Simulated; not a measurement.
# Timings for C2H7GeNO: BLYP, CCSD(T) and more

C2H7GeNO (SMILES C=N[CH](O)[GeH3]) has 12 atoms, and is taken here as neutral and with spin multiplicity 1. A run at the CCSD(T)/def2-TZVPP level (270 basis functions) finished in 3.2 min, on 4 threads of an Intel Xeon Platinum 8488C (Sapphire Rapids).

Neighbour distances include: Ge–C 2.00 Å, C–O 1.41 Å, C–N 1.26 to 1.43 Å, Ge–H 1.54 Å. Single points, run with an electronic-structure code. Each one ran with 4 threads of an Intel Xeon Platinum 8488C (Sapphire Rapids).

| Method | Basis | Energy (hartree) | Correlation energy (hartree) | HOMO–LUMO gap (eV) | Dipole (D) | Wall time | Notes |
| --- | --- | --- | --- | --- | --- | --- | --- |
| BLYP-D4 | def2-TZVPP (270 functions) | −2287.44386 | – | 3.92 | – | 1.8 s |  |
| revPBE-D4 | def2-TZVPP (270 functions) | −2287.24241 | – | 3.93 | – | 1.8 s |  |
| B97M-V | def2-TZVPP (270 functions) | −2287.02049 | – | 4.54 | – | 6.0 s |  |
| r²SCAN-D4 | def2-TZVPP (270 functions) | −2287.31435 | – | 4.37 | 1.61 | 3.4 s | also forces |
| HSE06-D4 | def2-TZVPP (270 functions) | −2286.93029 | – | 5.51 | – | 3.1 s |  |
| PBE0-D4 | def2-TZVPP (270 functions) | −2286.94128 | – | 6.29 | – | 2.8 s |  |
| ωB97X-V | def2-TZVPP (270 functions) | −2287.18224 | – | 10.86 | – | 6.5 s |  |
| PBE-QIDH | def2-TZVPP (270 functions) | −2286.57508 | – | – | – | 6.0 s | 13 frozen orbitals |
| MP2 | def2-QZVPP (527 functions) | −2285.93002 | −1.35553 | – | – | 33 s | 13 frozen orbitals |
| RPA@PBE | def2-TZVPP (270 functions) | −2286.10553 | −1.65718 | – | – | 4.7 s | 13 frozen orbitals |
| CCSD(T) | def2-TZVPP (270 functions) | −2285.63564 | −1.11285 | – | – | 3.2 min | 13 frozen orbitals |

At the same numerical settings on the same kind of machine, PBE-QIDH/def2-TZVPP took about 3.4 times as long as BLYP-D4/def2-TZVPP, RPA@PBE/def2-TZVPP about 2.6 times and CCSD(T)/def2-TZVPP about 110 times. No ratio to BLYP-D4/def2-TZVPP is drawn for r²SCAN-D4/def2-TZVPP or MP2/def2-QZVPP, since the runs differ in settings.

The CCSD(T)/def2-TZVPP run was launched with `dft run in.yaml --threads 4 --pin off --events-out ev --progress --plain --max-ram 10444MiB`.

Each time is the wall time of a single run on a host shared with other jobs, which makes it rough. The times of the program are those of a development build of December 2026. Unless noted, its times include a search for a lower state from other starts. The results hold for the settings shown, and need not be converged.
